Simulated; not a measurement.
C5H8O2S: results and run times by method

C5H8O2S (SMILES O=C1CCOCC1S) has 16 atoms, and is taken here as neutral and with spin multiplicity 1. A run at the CCSD(T)/def2-SVP level (156 basis functions) needed 47 s, on 4 threads of an Arm Neoverse V1.

Neighbour distances include: C–S 1.85 Å, C–O 1.22 to 1.42 Å, C–C 1.52 to 1.54 Å, S–H 1.37 Å. Single points, computed with an electronic-structure code. Each run used 4 threads of an Arm Neoverse V1.

Method   Basis                       Energy (hartree)  Correlation energy (hartree)  Wall time  Notes
MP2      def2-TZVPP (371 functions)  −742.84795        −1.46866                      12 s       12 frozen orbitals
CCSD(T)  def2-SVP (156 functions)    −742.13171        −1.28493                      47 s       12 frozen orbitals

No ratio is drawn from the two times, since the runs differ in settings.

Another geometry was used too. Neighbour distances include: C–S 1.85 Å, C–O 1.20 to 1.42 Å, C–C 1.51 to 1.53 Å, S–H 1.33 Å. Single point, run with an electronic-structure code. Settings: def2-SVP (156 functions); no search from other starts. r²SCAN-D4 took 2.2 s on 4 threads of an Arm Neoverse V1. Result: energy −743.36288 hartree.

The CCSD(T)/def2-SVP run was launched with:
    dft run input.yaml --threads 4 --pin off --max-ram 7830MiB --events-out events.jsonl --progress --plain --runs-dir runs

Each time is the wall time of a single run on a host shared with other jobs, which makes it rough. The program was a development build of December 2026, and later builds may differ in speed. Unless noted, its times include a search for a lower state from other starts. Results belong to these settings; their convergence is not shown here.
